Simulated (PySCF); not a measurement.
# The cost of calculations on C4H4FNO2

C4H4FNO2 (SMILES Oc1ocnc1CF) has 12 atoms, and is taken here as neutral and with spin multiplicity 1. A run at the B3LYP/def2-SVP level (132 basis functions) took 13 s in PySCF, on 1 thread of an AMD EPYC 7571. Every run below took under a minute.

Neighbour distances include: C–F 1.38 Å, C–O 1.33 to 1.35 Å, C–N 1.28 to 1.37 Å, C–C 1.37 to 1.49 Å. Single point, computed with PySCF 2.14.0 (with in-house routines). Settings: def2-SVP (132 functions); density fitting; continuum solvent, dichloromethane. B3LYP took 13 s on 1 thread of an AMD EPYC 7571. Result: energy −459.50551 hartree, HOMO–LUMO gap 6.27 eV, dipole 4.23 D.

The geometry is the same as above. NMR calculation, run with PySCF 2.14.0 (with in-house routines). Settings: pcSseg-1 (156 functions); density fitting; continuum solvent, dichloromethane. KT3 took 28 s on 1 thread of an AMD EPYC 7571. Result: mean C shielding 67.2 ppm, mean H shielding 25.46 ppm, HOMO–LUMO gap 4.64 eV.

Times are wall-clock times, each measured once on a shared host, where other jobs can slow it. The results hold for the settings shown, and need not be converged.
